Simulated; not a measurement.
# The cost of calculations on C6H29O20Sn12

C6H29O20Sn12 has 67 atoms, and is taken here with a charge of +3 and with spin multiplicity 1. A run at the RPA@PBE/def2-SVP level (821 basis functions) took 22 s, on one NVIDIA H100 GPU and 11 threads of an AMD EPYC 7R13 (Zen 3), building on an earlier run. Every run below took under a minute.

Neighbour distances include: Sn–Sn 3.16 to 3.46 Å, Sn–O 2.06 to 2.28 Å, Sn–C 2.13 to 2.15 Å, Sn–H 1.70 to 1.72 Å. Single points, computed with an electronic-structure code. Settings: no search from other starts; core potential; started from an earlier run. Hardware for each run: one NVIDIA H100 GPU and 11 threads of an AMD EPYC 7R13 (Zen 3).
- PBE-D4 (def2-SVP, 821 functions; density fitting): 6.5 s; energy −4319.07220 hartree, HOMO–LUMO gap 2.96 eV
- r²SCAN-D4 (def2-TZVP, 1580 functions; density fitting): 12 s; energy −4323.31139 hartree, HOMO–LUMO gap 3.31 eV
- B3LYP-D4 (def2-TZVP, 1580 functions; density fitting; also forces): 19 s; energy −4324.09335 hartree, HOMO–LUMO gap 4.43 eV
- PBE0-D4 (def2-SVP, 821 functions; density fitting): 7.0 s; energy −4319.14532 hartree, HOMO–LUMO gap 4.94 eV
- MP2 (def2-SVP, 821 functions; 74 frozen orbitals): 14 s; energy −4306.17388 hartree, correlation energy −6.05822 hartree
- RPA@PBE (def2-SVP, 821 functions; 74 frozen orbitals): 22 s; energy −4308.74641 hartree, correlation energy −9.31313 hartree

No ratio to PBE-D4/def2-SVP is drawn for the higher levels, because of different settings or a start from an earlier run.

The RPA@PBE/def2-SVP run was launched with `dft run in.yaml --threads 11 --pin off --events-out ev --progress --plain --max-ram 174080MiB --backend cuda --devices 0, --max-vram 75GiB`.

Times are wall-clock times, each measured once on a host shared with other jobs, which makes it rough. The times of the program are those of a development build of December 2026. Results belong to these settings; their convergence is not shown here.
